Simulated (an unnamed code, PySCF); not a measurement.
# BSiH4OCl3: results and run times by method

BSiH4OCl3 has 10 atoms, and is taken here as neutral and with spin multiplicity 1. A run at the CCSD(T)/def2-TZVPP level (286 basis functions) needed 2.7 min in the unnamed code, on 8 threads of an Arm Neoverse V2.

Neighbour distances include: B–Cl 1.76 to 2.20 Å, Si–O 1.69 Å, B–O 1.46 Å, Cl–H 1.51 Å. The geometry comes from a search for a transition state. Single points, computed with the unnamed code. Hardware for each run: 8 threads of an Arm Neoverse V2.

| Method | Basis | Energy (hartree) | Correlation energy (hartree) | HOMO–LUMO gap (eV) | Wall time | Notes |
| --- | --- | --- | --- | --- | --- | --- |
| LDA | def2-TZVPP (286 functions) | −1766.35828 | – | – | 1.1 s |  |
| PBE-D4 | def2-TZVPP (286 functions) | −1771.97604 | – | – | 1.6 s |  |
| B97M-V | def2-TZVPP (286 functions) | −1772.35800 | – | – | 6.0 s |  |
| r²SCAN-D4 | def2-TZVPP (286 functions) | −1772.63866 | – | – | 3.2 s |  |
| HF | STO-3G (50 functions) | −1750.01980 | – | – | 0.15 s |  |
| B3LYP-D4 | def2-TZVPP (286 functions) | −1772.88939 | – | – | 2.4 s |  |
| PBE0-D4 | def2-TZVPP (286 functions) | −1772.11936 | – | 7.96 | 2.8 s |  |
| ωB97M-V | def2-TZVPP (286 functions) | −1772.67764 | – | – | 6.5 s |  |
| PBE-QIDH | def2-TZVPP (286 functions) | −1771.76495 | – | – | 4.3 s | 22 frozen orbitals |
| MP2 | def2-QZVPP (514 functions) | −1770.73238 | −1.16039 | – | 15 s | 22 frozen orbitals |
| RPA@PBE | def2-TZVPP (286 functions) | −1771.18855 | −1.74907 | – | 3.9 s | 22 frozen orbitals |
| CCSD(T) | def2-TZVPP (286 functions) | −1770.69567 | −1.17551 | – | 2.7 min | 22 frozen orbitals |

At the same numerical settings on the same kind of machine, PBE-QIDH/def2-TZVPP took about 2.6 times as long as PBE-D4/def2-TZVPP, RPA@PBE/def2-TZVPP about 2.3 times and CCSD(T)/def2-TZVPP about 98 times. No ratio to PBE-D4/def2-TZVPP is drawn for MP2/def2-QZVPP, since the runs differ in settings.

Neighbour distances include: B–Cl 1.76 to 2.20 Å, Si–O 1.69 Å, B–O 1.46 Å, Cl–H 1.51 Å. The geometry comes from a search for a transition state. Single points, computed with PySCF 2.14.0. Settings: density fitting. Each run used 2 threads of an Intel Xeon Platinum 8375C (Ice Lake).

| Method | Basis | Energy (hartree) | Correlation energy (hartree) | HOMO–LUMO gap (eV) | Dipole (D) | Notes |
| --- | --- | --- | --- | --- | --- | --- |
| PBE-D4 | def2-TZVPP (286 functions) | −1771.97614 | – | 5.61 | 3.13 |  |
| r²SCAN-D4 | def2-TZVPP (286 functions) | −1772.63891 | – | 6.26 | 3.25 |  |
| B3LYP-D4 | def2-TZVPP (286 functions) | −1772.88945 | – | 7.46 | 3.27 |  |
| B2PLYP | def2-TZVPP (286 functions) | −1772.21616 | – | – | – | 22 frozen orbitals |
| MP2 | def2-TZVPP (286 functions) | −1770.58481 | −1.06487 | – | – | 22 frozen orbitals |
| CCSD(T) | def2-SVP (120 functions) | −1769.70641 | −0.87952 | – | – | 22 frozen orbitals |

The CCSD(T)/def2-TZVPP run was launched with `dft run in.yaml --threads 8 --pin off --events-out ev --progress --plain --max-ram 19148MiB`.

Times are wall-clock times, each measured once on a host shared with other jobs, which makes it rough. The unnamed code was a development build of December 2026, and later builds may differ in speed. Unless noted, its times include a search for a lower state from other starts. The results hold for the settings shown, and need not be converged.
